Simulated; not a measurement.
# What r²SCAN and HSE06 cost for Al15CHO24

The system is a supercell of composition Al15CHO24 with a charge of +1 per cell. A run at the HSE06 level (41 atoms, 1×1×1 shifted k mesh) took 8.0 s, on one NVIDIA H100 GPU and 4 threads of an AMD EPYC 7R13 (Zen 3). Every run below took under ten seconds.

Cell: 41 atoms, edges of 5.139, 10.279 and 10.279 Å, angles of 55.3°, 8.35 Å³ per atom. Single points with forces, populations and analysis of states, computed with an electronic-structure code. Settings: a 1×1×1 shifted k mesh; spin-polarised; symmetry off. Each run used one NVIDIA H100 GPU and 4 threads of an AMD EPYC 7R13 (Zen 3).

| Method | Basis | Gap (eV) | Largest force (eV/Å) | Net moment (μB) | Wall time |
| --- | --- | --- | --- | --- | --- |
| r²SCAN | PAW, 500 eV | 2.53 | 0.786 | 1.00 | 4.2 s |
| HSE06 | PAW, 420 eV | 3.42 | 0.946 | 1.00 | 8.0 s |

No cost ratio is given, since the runs differ in settings. The forces show that the atoms are well away from equilibrium.

The HSE06 run was launched with `dft run in.yaml --threads 4 --pin off --max-ram 38950MiB --runs-dir r --events-out ev --progress --plain --backend cuda --devices 0, --max-vram 37GiB`.

Times are wall-clock times, each measured once on a host shared with other jobs, which makes it rough. Other jobs may have used the GPU too. The times of the program are those of a development build of December 2026. With spin, its times can include a search for a lower state. Gaps lie between the cell's highest filled and lowest empty level on the k mesh. The 1×1×1 mesh is coarse, and a denser one would cost more. The results hold for the settings shown, and need not be converged.
